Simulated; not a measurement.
Timings for BGeHO: PBE, CCSDT(Q) and more

BGeHO has 4 atoms, and is taken here with a charge of +1 and with spin multiplicity 2. A run at the CCSDT(Q)/cc-pVDZ level (60 basis functions) finished in 2.1 min, on 1 thread of an Arm Neoverse V1. Every run below took under five minutes.

Neighbour distances: Ge–O 1.62 Å, B–Ge 1.88 Å, B–H 1.18 Å. Single points, run with an electronic-structure code. Settings: cc-pVDZ (60 functions). Hardware for each run: 1 thread of an Arm Neoverse V1.

Method    Energy (hartree)  Correlation energy (hartree)  Wall time  Notes
PBE       −2176.76742       –                             4.7 s      unrestricted
revPBE    −2177.01727       –                             4.6 s      unrestricted
r²SCAN    −2177.12822       –                             19 s       unrestricted; also forces
HF        −2175.03299       –                             13 s       unrestricted
B3LYP     −2177.23655       –                             4.2 s      unrestricted
PBE0      −2176.80712       –                             5.0 s      unrestricted; also forces
r²SCANh   −2177.10939       –                             9.0 s      unrestricted
B2PLYP    −2176.69235       –                             9.5 s      16 frozen orbitals; unrestricted
MP2       −2175.32372       −0.29082                      17 s       11 frozen orbitals; unrestricted; density fitting; also forces
RPA@PBE   −2175.52534       −0.55667                      7.5 s      16 frozen orbitals; unrestricted
CCSD(T)   −2175.38794       −0.36970                      55 s       16 frozen orbitals; restricted open-shell; also forces
CCSDT(Q)  −2175.39041       −0.37217                      2.1 min    16 frozen orbitals; restricted open-shell

No ratio to PBE is drawn for the higher levels, because of different settings or searches for a lower state. ⟨S²⟩ of the unrestricted determinant reaches 1.50, against 0.75 for a pure spin state. CCSDT(Q) lies 2.47 millihartree below CCSD(T). The T1 diagnostic reaches 0.052, so coupled cluster is less dependable here than usual.

The CCSDT(Q) run was launched with:
    dft run in.yaml --threads 1 --pin off --events-out ev --progress --plain --max-ram 2393MiB

Each time is the wall time of a single run on a shared host, where other jobs can slow it. The program was a development build of December 2026, and later builds may differ in speed. Unless noted, its times include a search for a lower state from other starts. The results hold for the settings shown, and need not be converged.
